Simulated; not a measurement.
# Timings for AgGa47N48: PBE, HSE06 and more

The system is a supercell of composition AgGa47N48 with a charge of −1 per cell. A run at the HSE06 level (96 atoms, 1×1×1 shifted k mesh) took 80 s, on one NVIDIA GB200 GPU and 8 threads of an Arm Neoverse V2. Every run below took under five minutes.

Cell: 96 atoms, edges of 9.548, 11.025 and 10.371 Å, angles of 90°, 11.37 Å³ per atom. Single points with forces, populations and analysis of states, computed with an electronic-structure code. Settings: a 1×1×1 shifted k mesh; spin-polarised; symmetry off.

| Method | Basis | Gap (eV) | Largest force (eV/Å) | Net moment (μB) | Wall time | Hardware |
| --- | --- | --- | --- | --- | --- | --- |
| LDA | PAW, 420 eV | 0.08 | 0.092 | 1.00 | 7.8 s | 1 × NVIDIA H100 + 4 threads, AMD EPYC 7R13 (Zen 3) |
| PBE | PAW, 420 eV | 0.11 | 0.103 | 1.00 | 8.0 s | 1 × NVIDIA H100 + 4 threads, AMD EPYC 7R13 (Zen 3) |
| r²SCAN | PAW, 500 eV | 0.21 | 0.290 | 1.00 | 13 s | 1 × NVIDIA H100 + 4 threads, AMD EPYC 7R13 (Zen 3) |
| HSE06 | PAW, 420 eV | 1.03 | 0.329 | 1.00 | 80 s | 1 × NVIDIA GB200 + 8 threads, Arm Neoverse V2 |
| PBE0 | PAW, 420 eV | 1.76 | 0.347 | 1.00 | 2.8 min | 1 × NVIDIA H100 + 4 threads, AMD EPYC 7R13 (Zen 3) |

No ratio to PBE is drawn for r²SCAN, HSE06 or PBE0, because of different hardware or settings or searches for a lower state. The gap is 0.92 eV wider with HSE06 than with PBE.

Starting cell: 96 atoms, edges of 9.548, 11.025 and 10.371 Å, angles of 90°, 11.37 Å³ per atom. Its atoms' positions may differ from those above. Relaxation of the atoms, computed with an electronic-structure code. Further output: populations and analysis of states. Settings: plane waves to 420 eV with PAW; a 1×1×1 shifted k mesh; spin-polarised; symmetry off. HSE06 took 4.1 min on one NVIDIA GB300 GPU and 8 threads of an Arm Neoverse V2. Result: gap 1.14 eV, net moment 1.00 μB.

The HSE06 (single point) run was launched with `dft run in.yaml --threads 8 --pin off --max-ram 118750MiB --runs-dir r --events-out ev --progress --plain --backend cuda --devices 0, --max-vram 170GiB`.

Each time is the wall time of a single run on a shared host, where other jobs can slow it. Other jobs may have used the GPU too. The program was a development build of December 2026, and later builds may differ in speed. With spin, its times can include a search for a lower state. Gaps lie between the cell's highest filled and lowest empty level on the k mesh. The results hold for the settings shown, and need not be converged.
